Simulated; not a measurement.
# How long does r²SCAN take for C5H11ClSi?

C5H11ClSi (SMILES C[SiH2]CC=C(C)Cl) has 18 atoms, and is taken here as neutral and with spin multiplicity 1. A run at the r²SCAN-D4/def2-SVP level (161 basis functions) took 2.6 s, on 4 threads of an Arm Neoverse V1. Every run below took under ten seconds.

Neighbour distances include: C–Cl 1.75 Å, Si–C 1.90 to 1.92 Å, C–C 1.33 to 1.49 Å, Si–H 1.47 Å. Single points, run with an electronic-structure code. Each run used 4 threads of an Arm Neoverse V1.

| Method | Basis | Energy (hartree) | Wall time | Notes |
| --- | --- | --- | --- | --- |
| r²SCAN-D4 | def2-SVP (161 functions) | −946.28353 | 2.6 s | no search from other starts |
| HF | STO-3G (54 functions) | −933.62371 | 0.26 s |  |

No cost ratio is given, since the runs differ in settings.

The r²SCAN-D4/def2-SVP run was launched with `dft run input.yaml --threads 4 --pin off --max-ram 7830MiB --events-out events.jsonl --progress --plain --runs-dir runs`.

Times are wall-clock times, each measured once on a host shared with other jobs, which makes it rough. The times of the program are those of a development build of December 2026. Unless noted, its times include a search for a lower state from other starts. The results hold for the settings shown, and need not be converged.
